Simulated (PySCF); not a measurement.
# CH5F3GeOSi: results and run times by method

CH5F3GeOSi (SMILES FC(F)(F)[SiH2][O][GeH3]) has 12 atoms, and is taken here as neutral and with spin multiplicity 1. A TDDFT calculation at the PBE0/def2-SVPD level (214 basis functions) finished in 39 s in PySCF, on 1 thread of an Arm Neoverse V2.

Neighbour distances include: Ge–O 1.80 Å, Si–O 1.60 Å, Si–C 1.96 Å, C–F 1.34 to 1.37 Å. TDDFT calculations with polarisability, computed with PySCF 2.14.0 (with in-house routines). Settings: density fitting. Each run used 1 thread of an Arm Neoverse V2.

| Method | Basis | Lowest singlet excitation (eV) | HOMO–LUMO gap (eV) | Wall time | Notes |
| --- | --- | --- | --- | --- | --- |
| PBE0 | def2-SVPD (214 functions) | 6.84 | 8.28 | 39 s | 6 singlets and 2 triplets |
| WP04 | 6-311G** (190 functions) | 7.16 | 7.86 | 33 s | 6 singlets and 5 triplets |

No ratio is drawn from the two times, since the runs differ in settings.

Times are wall-clock times, each measured once on a shared host, where other jobs can slow it. Results belong to these settings; their convergence is not shown here.
